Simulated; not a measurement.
The cost of calculations on VH6O3F3

VH6O3F3 has 13 atoms, and is taken here with a charge of −1 and with spin multiplicity 4, which need not be its ground state. A run at the PBE0-D4/def2-TZVPD level (342 basis functions) needed 88 s, on 4 threads of an Arm Neoverse V1. Every run below took under five minutes.

Neighbour distances: V–F 1.80 to 1.87 Å, V–O 2.12 to 2.20 Å, O–H 0.97 to 0.98 Å. Single points, computed with an electronic-structure code. Settings: def2-TZVPD (342 functions); unrestricted; no search from other starts. Each one ran with 4 threads of an Arm Neoverse V1.

Method     Energy (hartree)  Wall time  Notes
PBE-D4     −1472.56677       19 s       started from an earlier run
r²SCAN-D4  −1473.05511       87 s       started from an earlier run
PBE0-D4    −1472.56338       88 s

No ratio to PBE-D4 is drawn for r²SCAN-D4 or PBE0-D4, because of different settings or a start from an earlier run. The highest filled level lies above zero in at least one run, where the extra charge is then held only by the finite basis.

The PBE0-D4 run was launched with:
    dft run in.yaml --threads 4 --pin off --events-out ev --progress --plain --max-ram 8704MiB

Times are wall-clock times, each measured once on a host shared with other jobs, which makes it rough. The program was a development build of December 2026, and later builds may differ in speed. Results belong to these settings; their convergence is not shown here.
